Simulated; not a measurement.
The cost of calculations on C10H18

C10H18 (SMILES C1CCC2(CC1)CCCC2) has 28 atoms, and is taken here as neutral and with spin multiplicity 3, which need not be its ground state. A run at the r²SCAN0-D3(BJ)/def2-mTZVPP level (280 basis functions) needed 18 s, on one NVIDIA H100 GPU and 4 threads of an AMD EPYC 7R13 (Zen 3).

Neighbour distances: C–C 1.52 to 1.54 Å, C–H 1.09 to 1.10 Å. Single points, computed with an electronic-structure code. Settings: unrestricted. Each run used one NVIDIA H100 GPU and 4 threads of an AMD EPYC 7R13 (Zen 3).

Method          Basis                        Energy (hartree)  Dipole (D)  Wall time  Notes
BLYP            def2-SVPD (344 functions)    −391.14203        0.48        18 s       also forces
r²SCAN0-D3(BJ)  def2-mTZVPP (280 functions)  −391.43160        –           18 s

No cost ratio is given, since the runs differ in settings.

The r²SCAN0-D3(BJ)/def2-mTZVPP run was launched with:
    dft run in.yaml --threads 4 --pin off --events-out ev --progress --plain --max-ram 66560MiB --backend cuda --devices 0, --max-vram 37GiB

Each time is the wall time of a single run on a shared host, where other jobs can slow it. Other jobs may have used the GPU too. The times of the program are those of a development build of December 2026. Unless noted, its times include a search for a lower state from other starts. Results belong to these settings; their convergence is not shown here.
